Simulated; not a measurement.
CH7O3Si: results and run times by method

CH7O3Si (SMILES CO[SiH](O)[OH2+]) has 12 atoms, and is taken here with a charge of +1 and with spin multiplicity 1. A run at the CCSD(T)/def2-SVP level (109 basis functions) needed 13 s, on 2 threads of an Arm Neoverse V1.

Neighbour distances include: Si–O 1.60 to 1.84 Å, C–O 1.44 Å, Si–H 1.47 Å, O–H 0.97 to 0.98 Å. Single points, computed with an electronic-structure code. Each one ran with 2 threads of an Arm Neoverse V1.

Method   Basis                       Energy (hartree)  Correlation energy (hartree)  Wall time  Notes
MP2      def2-TZVPP (264 functions)  −556.48677        −1.00574                      6.9 s      9 frozen orbitals
CCSD(T)  def2-SVP (109 functions)    −555.88767        −0.85248                      13 s       9 frozen orbitals

No cost ratio is given, since the runs differ in settings.

Another geometry was used too. Neighbour distances include: Si–O 1.58 to 1.82 Å, C–O 1.41 Å, Si–H 1.44 Å, O–H 0.95 to 0.97 Å. Single point, run with an electronic-structure code. Settings: def2-SVP (109 functions); no search from other starts. r²SCAN-D4 took 2.1 s on 2 threads of an Arm Neoverse V1. Result: energy −556.85636 hartree.

The CCSD(T)/def2-SVP run was launched with:
    dft run input.yaml --threads 2 --pin off --max-ram 4350MiB --events-out events.jsonl --progress --plain --runs-dir runs

Each time is the wall time of a single run on a host shared with other jobs, which makes it rough. The times of the program are those of a development build of December 2026. Unless noted, its times include a search for a lower state from other starts. The results hold for the settings shown, and need not be converged.
